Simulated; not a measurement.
What B3LYP5 and B3LYP cost for C2H7AlO

C2H7AlO has 11 atoms, and is taken here with a charge of +1 and with spin multiplicity 2. A run at the B3LYP-D4/def2-mTZVP level (105 basis functions) needed 12 s, on 2 threads of an Arm Neoverse V1. Every run below took under five minutes.

Neighbour distances: Al–C 1.97 Å, C–O 1.40 to 1.41 Å, Al–H 1.58 to 1.59 Å, C–H 1.09 to 1.11 Å. Single point, computed with an electronic-structure code. Settings: pcseg-2 (222 functions); unrestricted. B3LYP5 took 2.0 min on 2 threads of an Arm Neoverse V1. Result: energy −397.63721 hartree.

Another geometry was used too. Neighbour distances: Al–C 2.44 Å, C–O 1.25 to 1.60 Å, Al–H 1.18 to 1.53 Å, C–H 0.96 to 1.23 Å. The geometry need not be a minimum. Single point, computed with an electronic-structure code. Settings: def2-mTZVP (105 functions); unrestricted. B3LYP-D4 took 12 s on 2 threads of an Arm Neoverse V1. Result: energy −397.64787 hartree.

The B3LYP-D4/def2-mTZVP run was launched with:
    dft run in.yaml --threads 2 --pin off --events-out ev --progress --plain --max-ram 4352MiB

Each time is the wall time of a single run on a host shared with other jobs, which makes it rough. The program was a development build of December 2026, and later builds may differ in speed. Unless noted, its times include a search for a lower state from other starts. Results belong to these settings; their convergence is not shown here.
